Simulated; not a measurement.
# What r²SCAN and CCSD(T) cost for C5H3ClOS

C5H3ClOS (SMILES O=Cc1cscc1Cl) has 11 atoms, and is taken here as neutral and with spin multiplicity 1. A run at the CCSD(T)/def2-SVP level (135 basis functions) needed 63 s, on 2 threads of an Intel Xeon at 2.5 GHz (Skylake/Cascade Lake). Every run below took under five minutes.

Neighbour distances include: C–Cl 1.73 Å, C–S 1.71 to 1.73 Å, C–O 1.21 Å, C–C 1.37 to 1.47 Å. Single points, run with an electronic-structure code. Each one ran with 2 threads of an Intel Xeon at 2.5 GHz (Skylake/Cascade Lake).
- MP2 (def2-TZVPP, 312 functions; 16 frozen orbitals): 40 s; energy −1124.44451 hartree, correlation energy −1.37205 hartree
- CCSD(T) (def2-SVP, 135 functions; 16 frozen orbitals): 63 s; energy −1123.64805 hartree, correlation energy −1.17930 hartree

No ratio is drawn from the two times, since the runs differ in settings.

Another geometry was used too. Neighbour distances include: C–Cl 1.71 Å, C–S 1.70 to 1.72 Å, C–O 1.20 Å, C–C 1.36 to 1.46 Å. Single point, computed with an electronic-structure code. Settings: def2-SVP (135 functions); no search from other starts. r²SCAN-D4 took 6.6 s on 2 threads of an Intel Xeon at 2.5 GHz (Skylake/Cascade Lake). Result: energy −1125.26418 hartree, HOMO–LUMO gap 3.46 eV.

The CCSD(T)/def2-SVP run was launched with `dft run input.yaml --threads 2 --pin off --max-ram 5220MiB --events-out events.jsonl --progress --plain --runs-dir runs`.

Each time is the wall time of a single run on a host shared with other jobs, which makes it rough. The program was a development build of December 2026, and later builds may differ in speed. Unless noted, its times include a search for a lower state from other starts. Results belong to these settings; their convergence is not shown here.
